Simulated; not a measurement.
# What r²SCAN and CCSD(T) cost for SnAsH3Te

SnAsH3Te (SMILES [AsH2][Te]#[SnH]) has 6 atoms, and is taken here as neutral and with spin multiplicity 1. A run at the CCSD(T)/def2-SVP level (99 basis functions) took 9.0 s, on 1 thread of an AMD EPYC 9R45 (Zen 5). Every run below took under ten seconds.

Neighbour distances: Sn–Te 2.78 Å, As–Te 2.64 Å, Sn–H 1.79 Å, As–H 1.53 to 1.54 Å. Single points, run with an electronic-structure code. Settings: core potential. Each one ran with 1 thread of an AMD EPYC 9R45 (Zen 5).
- PBE0 (def2-TZVPD, 196 functions; also forces): 6.0 s; energy −2719.78698 hartree, HOMO–LUMO gap 3.68 eV, dipole 0.83 D
- MP2 (def2-TZVPP, 190 functions; 17 frozen orbitals): 4.8 s; energy −2717.38129 hartree, correlation energy −1.04473 hartree
- CCSD(T) (def2-SVP, 99 functions; 17 frozen orbitals): 9.0 s; energy −2716.54040 hartree, correlation energy −0.50094 hartree

No ratio to PBE0/def2-TZVPD is drawn for MP2/def2-TZVPP or CCSD(T)/def2-SVP, since the runs differ in settings.

Another geometry was used too. Neighbour distances: Sn–Te 2.75 Å, As–Te 2.55 Å, Sn–H 1.83 Å, As–H 1.50 to 1.55 Å. Single point, run with an electronic-structure code. Settings: def2-SVP (99 functions); no search from other starts; core potential. r²SCAN-D4 took 1.3 s on 1 thread of an AMD EPYC 9R45 (Zen 5). Result: energy −2719.92218 hartree.

The CCSD(T)/def2-SVP run was launched with `dft run input.yaml --threads 1 --pin off --max-ram 2610MiB --events-out events.jsonl --progress --plain --runs-dir runs`.

Times are wall-clock times, each measured once on a shared host, where other jobs can slow it. The times of the program are those of a development build of December 2026. Unless noted, its times include a search for a lower state from other starts. The results hold for the settings shown, and need not be converged.
